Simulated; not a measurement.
# GaSi2NH6: results and run times by method

GaSi2NH6 has 10 atoms, and is taken here as neutral and with spin multiplicity 3, which need not be its ground state. A run at the PBE0/def2-TZVPD level (231 basis functions) took 77 s, on 2 threads of an Arm Neoverse N1. Every run below took under five minutes.

Neighbour distances: Ga–N 1.96 Å, Si–N 1.76 Å, Si–H 1.50 to 1.51 Å. Single point, run with an electronic-structure code. Settings: def2-TZVPD (231 functions); unrestricted. PBE0 took 77 s on 2 threads of an Arm Neoverse N1. Result: energy −2561.60956 hartree.

Another geometry was used too. Neighbour distances: Ga–N 1.98 Å, Si–N 1.73 Å, Si–H 1.47 to 1.49 Å. Single point, computed with an electronic-structure code. Settings: def2-SVP (112 functions); unrestricted; no search from other starts. r²SCAN-D4 took 11 s on 2 threads of an Arm Neoverse N1. Result: energy −2561.56579 hartree.

The PBE0/def2-TZVPD run was launched with `dft run input.yaml --threads 2 --pin off --max-ram 4350MiB --events-out events.jsonl --progress --plain --runs-dir runs`.

Each time is the wall time of a single run on a host shared with other jobs, which makes it rough. The times of the program are those of a development build of December 2026. Unless noted, its times include a search for a lower state from other starts. The results hold for the settings shown, and need not be converged.
